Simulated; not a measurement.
# The cost of calculations on GeSiH4BrCl

GeSiH4BrCl (SMILES [SiH3][GeH]([Cl])[Br]) has 8 atoms, and is taken here as neutral and with spin multiplicity 1. A run at the CCSD(T)/def2-SVP level (120 basis functions) took 37 s, on 2 threads of an AMD EPYC (Zen 3). Every run below took under a minute.

Neighbour distances include: Ge–Br 2.34 Å, Ge–Cl 2.19 Å, Ge–Si 2.39 Å, Ge–H 1.55 Å. Single points, run with an electronic-structure code. Each one ran with 2 threads of an AMD EPYC (Zen 3).
- MP2 (def2-TZVPP, 236 functions; 28 frozen orbitals): 20 s; energy −5399.50393 hartree, correlation energy −0.83950 hartree
- CCSD(T) (def2-SVP, 120 functions; 28 frozen orbitals): 37 s; energy −5398.56221 hartree, correlation energy −0.74271 hartree

No cost ratio is given, since the runs differ in settings.

Another geometry was used too. Neighbour distances include: Ge–Br 2.33 Å, Ge–Cl 2.14 Å, Ge–Si 2.40 Å, Ge–H 1.56 Å. Single point, computed with an electronic-structure code. Settings: def2-SVP (120 functions); no search from other starts. r²SCAN-D4 took 4.8 s on 2 threads of an AMD EPYC (Zen 3). Result: energy −5402.46323 hartree, HOMO–LUMO gap 5.38 eV.

The CCSD(T)/def2-SVP run was launched with `dft run input.yaml --threads 2 --pin off --max-ram 5220MiB --events-out events.jsonl --progress --plain --runs-dir runs`.

Each time is the wall time of a single run on a host shared with other jobs, which makes it rough. The program was a development build of December 2026, and later builds may differ in speed. Unless noted, its times include a search for a lower state from other starts. Results belong to these settings; their convergence is not shown here.
